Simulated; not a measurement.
# What PBE and CCSD(T) cost for ScSi4

ScSi4 has 5 atoms, and is taken here with a charge of −1 and with spin multiplicity 1. A run at the CCSD(T)/def2-TZVPPD level (259 basis functions) needed 11 min, on 4 threads of an Arm Neoverse V1, building on an earlier run.

Neighbour distances: Sc–Si 2.46 to 2.47 Å, Si–Si 2.13 to 2.32 Å. Single points, run with an electronic-structure code. Settings: no search from other starts; started from an earlier run. Each run used 4 threads of an Arm Neoverse V1.

| Method | Basis | Energy (hartree) | Correlation energy (hartree) | HOMO–LUMO gap (eV) | Wall time | Notes |
| --- | --- | --- | --- | --- | --- | --- |
| PBE-D4 | def2-TZVPD (220 functions) | −1917.85308 | – | 0.58 | 3.6 s | also forces |
| revPBE-D4 | def2-TZVPD (220 functions) | −1918.32924 | – | 0.60 | 3.1 s |  |
| r²SCAN-D4 | def2-TZVPD (220 functions) | −1918.48618 | – | 0.72 | 7.0 s |  |
| PBE0-D4 | def2-TZVPD (220 functions) | −1917.95002 | – | 1.58 | 8.0 s |  |
| r²SCANh-D4 | def2-TZVPD (220 functions) | −1918.46350 | – | 1.11 | 9.5 s |  |
| ωB97M-V | def2-TZVPD (220 functions) | −1918.46786 | – | 4.14 | 49 s |  |
| MP2 | def2-TZVPD (220 functions) | −1916.10727 | −0.77077 | – | 21 s | 25 frozen orbitals |
| CCSD(T) | def2-TZVPPD (259 functions) | −1916.21048 | −0.87309 | – | 11 min | 25 frozen orbitals |

No ratio to PBE-D4/def2-TZVPD is drawn for the higher levels, since the runs differ in settings.

The CCSD(T)/def2-TZVPPD run was launched with `dft run in.yaml --threads 4 --pin off --events-out ev --progress --plain --max-ram 4787MiB`.

Each time is the wall time of a single run on a host shared with other jobs, which makes it rough. The program was a development build of December 2026, and later builds may differ in speed. The results hold for the settings shown, and need not be converged.
